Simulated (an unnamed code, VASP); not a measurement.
Timings for Al16SeO23: PBE, HSE06 and more

The system is a supercell of composition Al16SeO23. A run at the HSE06 level (40 atoms, 1×1×1 shifted k mesh) needed 11 s in the unnamed code, on one NVIDIA H100 GPU and 4 threads of an AMD EPYC 7R13 (Zen 3).

Cell: 40 atoms, edges of 5.139, 10.279 and 10.279 Å, angles of 55.3°, 8.56 Å³ per atom. Single points with forces, populations and analysis of states, computed with the unnamed code. Settings: a 1×1×1 shifted k mesh; no spin polarisation; symmetry off.

Method  Basis        Gap (eV)  Largest force (eV/Å)  Wall time  Hardware
r²SCAN  PAW, 500 eV  6.19      0.150                 14 s       4 threads, AMD EPYC 7R13 (Zen 3)
HSE06   PAW, 420 eV  7.01      0.153                 11 s       1 × NVIDIA H100 + 4 threads, AMD EPYC 7R13 (Zen 3)

No cost ratio is given, since the runs differ in hardware and settings.

Another structure of this composition: 40 atoms, edges of 6.953, 8.667 and 8.588 Å, angles of 47.5°, 66.8° and 65.6°, 8.57 Å³ per atom. Single point with forces, stress and fields on a grid, run with VASP 6.6.1. Settings: plane waves to 520 eV with PAW (Al, O, Se); a 3×3×3 k mesh; no spin polarisation; PBE. Result: gap 4.14 eV, pressure 12.9 GPa, largest force 0.021 eV/Å.

The HSE06 run was launched with:
    dft run in.yaml --threads 4 --pin off --max-ram 61750MiB --runs-dir r --events-out ev --progress --plain --backend cuda --devices 0, --max-vram 37GiB

Each time is the wall time of a single run on a shared host, where other jobs can slow it. Other jobs may have used the GPU too. The times of the unnamed code are those of a development build of December 2026. Gaps lie between the cell's highest filled and lowest empty level on the k mesh. The 1×1×1 mesh is coarse, and a denser one would cost more. Results belong to these settings; their convergence is not shown here.
